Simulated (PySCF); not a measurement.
# Timings for C7H8O2: X3LYP and PBE0

C7H8O2 (SMILES COc1ccc(O)cc1) has 17 atoms, and is taken here as neutral and with spin multiplicity 1. A TDDFT calculation at the PBE0/def2-SVPD level (250 basis functions) finished in 76 s in PySCF, on 1 thread of an Arm Neoverse N1. Every run below took under five minutes.

Neighbour distances: C–O 1.36 to 1.41 Å, C–C 1.38 to 1.40 Å, O–H 0.96 Å, C–H 1.08 to 1.10 Å. TDDFT calculations with polarisability, run with PySCF 2.14.0 (with in-house routines). Settings: density fitting. Each one ran with 1 thread of an Arm Neoverse N1.
- PBE0 (def2-SVPD, 250 functions; 6 singlets and 2 triplets): 76 s; lowest singlet excitation 4.74 eV, HOMO–LUMO gap 5.65 eV
- X3LYP (6-31++G**, 210 functions; 3 singlets; Tamm–Dancoff; continuum solvent, benzene): 42 s; lowest singlet excitation 4.67 eV, HOMO–LUMO gap 5.39 eV

No cost ratio is given, since the runs differ in settings.

Each time is the wall time of a single run on a shared host, where other jobs can slow it. Results belong to these settings; their convergence is not shown here.
